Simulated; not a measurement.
# Timings for MnIr2Zn: PBE and r²SCAN

The system is a crystal of composition MnIr2Zn. A relaxation of cell and atoms at the r²SCAN level (4 atoms, 14×14×14 k mesh) took 5.9 min, on 1 thread of an Arm Neoverse V1. Every run below took under ten minutes.

Starting cell: 4 atoms, space group Fm-3m, edges of 4.250 Å, angles of 60°, 13.57 Å³ per atom. Relaxations of cell and atoms, run with an electronic-structure code. Further output: populations. Settings: a 14×14×14 k mesh; spin-polarised. Hardware for each run: 1 thread of an Arm Neoverse V1.
- PBE (plane waves to 420 eV with PAW): 2.4 min; relaxed volume 13.73 Å³/atom, no gap, net moment 3.12 μB
- r²SCAN (plane waves to 500 eV with PAW): 5.9 min; relaxed volume 13.50 Å³/atom, no gap, net moment 3.25 μB

No ratio is drawn from the two times, since the runs differ in settings.

The r²SCAN run was launched with `dft run input.yaml --threads 1 --pin off --max-ram 2560MiB --backend cpu --events-out ev --progress --plain --runs-dir out`.

Times are wall-clock times, each measured once on a host shared with other jobs, which makes it rough. The program was a development build of December 2026, and later builds may differ in speed. With spin, its times can include a search for a lower state. Some runs may not have reached the lowest state. Results belong to these settings; their convergence is not shown here.
